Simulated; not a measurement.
# How long does PBE0 take for In10As10H28?

In10As10H28 has 48 atoms, and is taken here with a charge of −1 and with spin multiplicity 2. A run at the PBE0-D4/def2-TZVP level (1148 basis functions) took 31 s, on one NVIDIA H100 GPU and 11 threads of an AMD EPYC 7R13 (Zen 3). Every run below took under a minute.

Neighbour distances: In–As 2.61 to 2.74 Å, In–H 1.72 to 1.74 Å, As–H 1.51 to 1.52 Å. Single points, computed with an electronic-structure code. Settings: def2-TZVP (1148 functions); unrestricted; no search from other starts; density fitting; core potential. Each one ran with one NVIDIA H100 GPU and 11 threads of an AMD EPYC 7R13 (Zen 3).

| Method | Energy (hartree) | Wall time | Notes |
| --- | --- | --- | --- |
| PBE-D4 | −24274.12394 | 17 s | started from an earlier run |
| PBE0-D4 | −24274.80226 | 31 s |  |

No cost ratio is given, since the runs differ in settings.

The PBE0-D4 run was launched with `dft run in.yaml --threads 11 --pin off --events-out ev --progress --plain --max-ram 174080MiB --backend cuda --devices 0, --max-vram 75GiB`.

Each time is the wall time of a single run on a shared host, where other jobs can slow it. The times of the program are those of a development build of December 2026. Results belong to these settings; their convergence is not shown here.
